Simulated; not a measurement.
C5H9Al: results and run times by method

C5H9Al (SMILES C=CC[C](=C)[AlH2]) has 15 atoms, and is taken here as neutral and with spin multiplicity 1. A run at the r²SCAN-D4/def2-SVP level (133 basis functions) took 1.2 s, on 4 threads of an Intel Xeon Platinum 8375C (Ice Lake).

Neighbour distances: Al–C 2.01 Å, C–C 1.33 to 1.54 Å, Al–H 1.55 Å, C–H 1.08 to 1.09 Å. Single points, run with an electronic-structure code. Each one ran with 4 threads of an Intel Xeon Platinum 8375C (Ice Lake).

Method     Basis                     Energy (hartree)  Wall time  Notes
r²SCAN-D4  def2-SVP (133 functions)  −437.93304        1.2 s      no search from other starts
HF         STO-3G (43 functions)     −431.18794        0.16 s

No cost ratio is given, since the runs differ in settings.

The r²SCAN-D4/def2-SVP run was launched with:
    dft run input.yaml --threads 4 --pin off --max-ram 7830MiB --events-out events.jsonl --progress --plain --runs-dir runs

Each time is the wall time of a single run on a host shared with other jobs, which makes it rough. The program was a development build of December 2026, and later builds may differ in speed. Unless noted, its times include a search for a lower state from other starts. Results belong to these settings; their convergence is not shown here.
